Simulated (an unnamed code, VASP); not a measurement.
What PBE and HSE06 cost for In4BiP3

The system is a crystal of composition In4BiP3. A run at the HSE06 level (8 atoms, 2×2×2 k mesh) needed 19 s in the unnamed code, on one NVIDIA H100 GPU and 2 threads of an AMD EPYC 7R13 (Zen 3).

Cell: 8 atoms, space group P-43m, edges of 6.117 Å, angles of 90°, 28.61 Å³ per atom. Single points with forces, stress and bands on a path, computed with the unnamed code. Settings: no spin polarisation.

Method  Basis        k mesh  Gap (eV)  Pressure (GPa)  Largest force (eV/Å)  Wall time  Hardware
PBE     PAW, 420 eV  4×4×4   none      1.7             0.055                 13 s       2 threads, AMD EPYC 7R13 (Zen 3)
r²SCAN  PAW, 500 eV  4×4×4   none      0.0             0.000                 9.3 s      2 threads, AMD EPYC 7R13 (Zen 3)
HSE06   PAW, 420 eV  2×2×2   0.22      −0.2            0.108                 19 s       1 × NVIDIA H100 + 2 threads, AMD EPYC 7R13 (Zen 3)

No ratio to PBE is drawn for r²SCAN or HSE06, since the runs differ in hardware or settings.

Starting cell: 8 atoms, space group P-43m, edges of 6.181 Å, angles of 90°, 29.51 Å³ per atom. Relaxation of cell and atoms, run with VASP 6.6.1. Settings: plane waves to 600 eV with PAW (Bi_d, In_d, P); a 4×4×4 k mesh; no spin polarisation. r²SCAN result: relaxed volume 28.59 Å³/atom, no gap.

r²SCAN includes a first step with PBE.

Each step of the r²SCAN (VASP) run was launched with:
    mpirun -np 1 vasp_std > vasp.out

Times are wall-clock times, each measured once on a shared host, where other jobs can slow it. Other jobs may have used the GPU too. The times of the unnamed code are those of a development build of December 2026. Gaps are read on the k mesh, which can miss the band edges. Results belong to these settings; their convergence is not shown here.
